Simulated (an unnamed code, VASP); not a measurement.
# What PBE and HSE06 cost for CdBiO2Br

The system is a crystal of composition CdBiO2Br. A run at the HSE06 level (10 atoms, 2×3×2 k mesh) took 16 min in VASP, with 4 MPI ranks on an AMD EPYC 7R13 (Zen 3).

Cell: 10 atoms, space group P2_1/m, edges of 7.704, 4.203 and 6.152 Å, angles of 90°, 101.5° and 90°, 19.52 Å³ per atom. Single point with forces, stress and fields on a grid, computed with VASP 6.6.1. Settings: plane waves to 520 eV with PAW (Bi_d, Br, Cd, O); a 2×3×2 k mesh; no spin polarisation. HSE06 (PRECFOCK = Fast) took 16 min with 4 MPI ranks on an AMD EPYC 7R13 (Zen 3). Result: gap 3.94 eV, pressure 0.0 GPa, largest force 1.457 eV/Å.

The forces show that the atoms are well away from equilibrium. The time of HSE06 includes a first step with PBE, which took 51 s.

The cell is the same as above. Single point with forces and stress, computed with the unnamed code. Settings: plane waves to 420 eV with PAW; a 3×4×3 k mesh; no spin polarisation; PBE. Result: gap 2.97 eV, pressure 2.9 GPa, largest force 0.968 eV/Å.

The forces show that the atoms are well away from equilibrium.

Each step of the HSE06 run was launched with `mpirun -np 4 vasp_std > vasp.out`.

Each time is the wall time of a single run on a host shared with other jobs, which makes it rough. Gaps are read on the k mesh, which can miss the band edges. The results hold for the settings shown, and need not be converged.
